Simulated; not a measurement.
# The cost of calculations on CH6Si3

CH6Si3 (SMILES [Si]=C[SiH2][SiH3]) has 10 atoms, and is taken here as neutral and with spin multiplicity 1. A run at the r²SCAN-D4/def2-SVP level (98 basis functions) needed 5.7 s, on 2 threads of an Intel Xeon at 2.5 GHz (Skylake/Cascade Lake). Every run below took under ten seconds.

Neighbour distances: Si–Si 2.30 Å, Si–C 1.77 to 1.87 Å, Si–H 1.47 to 1.49 Å, C–H 1.09 Å. Single points, run with an electronic-structure code. Hardware for each run: 2 threads of an Intel Xeon at 2.5 GHz (Skylake/Cascade Lake).

| Method | Basis | Energy (hartree) | Wall time | Notes |
| --- | --- | --- | --- | --- |
| r²SCAN-D4 | def2-SVP (98 functions) | −909.69062 | 5.7 s | no search from other starts |
| HF | STO-3G (38 functions) | −897.60207 | 1.1 s |  |

No cost ratio is given, since the runs differ in settings.

The r²SCAN-D4/def2-SVP run was launched with `dft run input.yaml --threads 2 --pin off --max-ram 4350MiB --events-out events.jsonl --progress --plain --runs-dir runs`.

Each time is the wall time of a single run on a host shared with other jobs, which makes it rough. The times of the program are those of a development build of December 2026. Unless noted, its times include a search for a lower state from other starts. The results hold for the settings shown, and need not be converged.
